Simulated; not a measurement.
# What r²SCAN and CCSD(T) cost for CHLi2N

CHLi2N (SMILES [Li][C]#[N+][LiH-]) has 5 atoms, and is taken here as neutral and with spin multiplicity 1. A run at the CCSD(T)/def2-TZVPP level (114 basis functions) needed 3.6 s, on 1 thread of an Intel Xeon Platinum 8581C (Emerald Rapids). Every run below took under ten seconds.

Neighbour distances: C–N 1.15 Å, Li–N 1.97 Å, Li–C 1.88 Å, Li–H 1.40 Å. Single points, run with an electronic-structure code. Hardware for each run: 1 thread of an Intel Xeon Platinum 8581C (Emerald Rapids).

| Method | Basis | Energy (hartree) | Wall time | Notes |
| --- | --- | --- | --- | --- |
| r²SCAN-D4 | def2-SVP (51 functions) | −108.33188 | 0.85 s | no search from other starts |
| HF | STO-3G (21 functions) | −106.39635 | 0.10 s |  |

No ratio is drawn from the two times, since the runs differ in settings.

Another geometry was used too. Neighbour distances: C–N 1.17 Å, Li–N 1.97 Å, Li–C 1.95 Å, Li–H 1.66 Å. Single point, run with an electronic-structure code. Settings: def2-TZVPP (114 functions). CCSD(T) (2 frozen orbitals) took 3.6 s on 1 thread of an Intel Xeon Platinum 8581C (Emerald Rapids). Result: energy −108.31374 hartree, correlation energy −0.46987 hartree.

The CCSD(T)/def2-TZVPP run was launched with `dft run input.yaml --threads 1 --pin off --max-ram 2610MiB --events-out events.jsonl --progress --plain --runs-dir runs`.

Each time is the wall time of a single run on a host shared with other jobs, which makes it rough. The program was a development build of December 2026, and later builds may differ in speed. Unless noted, its times include a search for a lower state from other starts. The results hold for the settings shown, and need not be converged.
